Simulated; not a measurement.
# Timings for C2H2ClI: BLYP, CCSD(T) and more

C2H2ClI (SMILES C=C(Cl)I) has 6 atoms, and is taken here as neutral and with spin multiplicity 1. A run at the CCSD(T)/def2-TZVPP level (182 basis functions) took 1.8 min, on 2 threads of an Arm Neoverse V1. Every run below took under five minutes.

Neighbour distances: C–I 2.08 Å, C–Cl 1.72 Å, C–C 1.32 Å, C–H 1.08 Å. Single points, run with an electronic-structure code. Settings: core potential. Each one ran with 2 threads of an Arm Neoverse V1.

| Method | Basis | Energy (hartree) | Correlation energy (hartree) | HOMO–LUMO gap (eV) | Dipole (D) | Wall time | Notes |
| --- | --- | --- | --- | --- | --- | --- | --- |
| BLYP-D4 | def2-TZVPP (182 functions) | −835.25932 | – | 3.92 | – | 2.5 s |  |
| revPBE-D4 | def2-TZVPP (182 functions) | −835.29045 | – | 4.01 | – | 2.2 s |  |
| B97M-V | def2-TZVPP (182 functions) | −835.20182 | – | 4.47 | – | 12 s |  |
| r²SCAN-D4 | def2-TZVPP (182 functions) | −835.37396 | – | 4.38 | 1.14 | 6.0 s | also forces |
| HSE06-D4 | def2-TZVPP (182 functions) | −835.09219 | – | 5.23 | – | 4.0 s |  |
| PBE0-D4 | def2-TZVPP (182 functions) | −835.10606 | – | 6.00 | – | 3.6 s |  |
| r²SCANh-D4 | def2-TZVPP (182 functions) | −835.35762 | – | 5.13 | – | 6.5 s |  |
| B2PLYP | def2-TZVPP (182 functions) | −834.96741 | – | – | – | 7.0 s | 11 frozen orbitals |
| MP2 | def2-QZVPP (326 functions) | −834.30084 | −1.22134 | – | – | 20 s | 11 frozen orbitals |
| RPA@PBE | def2-TZVPP (182 functions) | −834.46100 | −1.44257 | – | – | 6.5 s | 11 frozen orbitals |
| CCSD(T) | def2-TZVPP (182 functions) | −834.10486 | −1.04282 | – | – | 1.8 min | 11 frozen orbitals |

On like hardware and at like settings, B2PLYP/def2-TZVPP took about 2.8 times as long as BLYP-D4/def2-TZVPP, RPA@PBE/def2-TZVPP about 2.7 times and CCSD(T)/def2-TZVPP about 44 times. No ratio to BLYP-D4/def2-TZVPP is drawn for r²SCAN-D4/def2-TZVPP or MP2/def2-QZVPP, since the runs differ in settings.

The CCSD(T)/def2-TZVPP run was launched with `dft run in.yaml --threads 2 --pin off --events-out ev --progress --plain --max-ram 4352MiB`.

Each time is the wall time of a single run on a host shared with other jobs, which makes it rough. The times of the program are those of a development build of December 2026. Unless noted, its times include a search for a lower state from other starts. The results hold for the settings shown, and need not be converged.
